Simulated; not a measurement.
# The cost of calculations on KI

The system is a periodic cell of composition KI. A run at the HSE06 level (64 atoms, 1×1×1 shifted k mesh) finished in 2.0 min, on one NVIDIA GB300 GPU and 8 threads of an Arm Neoverse V2.

Cell: 64 atoms, space group Fm-3m, edges of 14.000 Å, angles of 90°, 42.87 Å³ per atom. Single points with forces, populations and analysis of states, run with an electronic-structure code. Settings: a 1×1×1 shifted k mesh; no spin polarisation; symmetry off. Each run used one NVIDIA GB300 GPU and 8 threads of an Arm Neoverse V2.

| Method | Basis | Gap (eV) | Wall time | Notes |
| --- | --- | --- | --- | --- |
| PBEsol | PAW, 420 eV | 4.34 | 22 s | also stress |
| r²SCAN | PAW, 500 eV | 5.13 | 32 s |  |
| HSE06 | PAW, 420 eV | 5.50 | 2.0 min |  |

No ratio to PBEsol is drawn for r²SCAN or HSE06, since the runs differ in settings. The gap is 1.16 eV wider with HSE06 than with PBEsol.

The HSE06 run was launched with `dft run in.yaml --threads 8 --pin off --max-ram 118750MiB --runs-dir r --events-out ev --progress --plain --backend cuda --devices 0,`.

Each time is the wall time of a single run on a shared host, where other jobs can slow it. Other jobs may have used the GPU too. The program was a development build of December 2026, and later builds may differ in speed. Gaps are read on the k mesh, which can miss the band edges. Results belong to these settings; their convergence is not shown here.
